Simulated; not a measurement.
# Si2H4Se: results and run times by method

Si2H4Se (SMILES [SiH2]1[SiH2][Se]1) has 7 atoms, and is taken here as neutral and with spin multiplicity 3, which need not be its ground state. A run at the r²SCANh-D4/cc-pVTZ-DK level (167 basis functions) took 2.6 min, on 2 threads of an Arm Neoverse V2. Every run below took under five minutes.

Neighbour distances: Si–Se 2.29 Å, Si–Si 2.26 Å, Si–H 1.48 Å. Single points with forces, computed with an electronic-structure code. Settings: cc-pVTZ-DK (167 functions); unrestricted. Each one ran with 2 threads of an Arm Neoverse V2.

| Method | Energy (hartree) | Dipole (D) | Wall time |
| --- | --- | --- | --- |
| BLYP-D4 | −3012.46906 | 0.33 | 36 s |
| r²SCANh-D4 | −3012.28632 | 0.07 | 2.6 min |

No ratio is drawn from the two times, because of searches for a lower state.

The r²SCANh-D4 run was launched with `dft run in.yaml --threads 2 --pin off --events-out ev --progress --plain --max-ram 4352MiB`.

Times are wall-clock times, each measured once on a host shared with other jobs, which makes it rough. The program was a development build of December 2026, and later builds may differ in speed. Unless noted, its times include a search for a lower state from other starts. The results hold for the settings shown, and need not be converged.
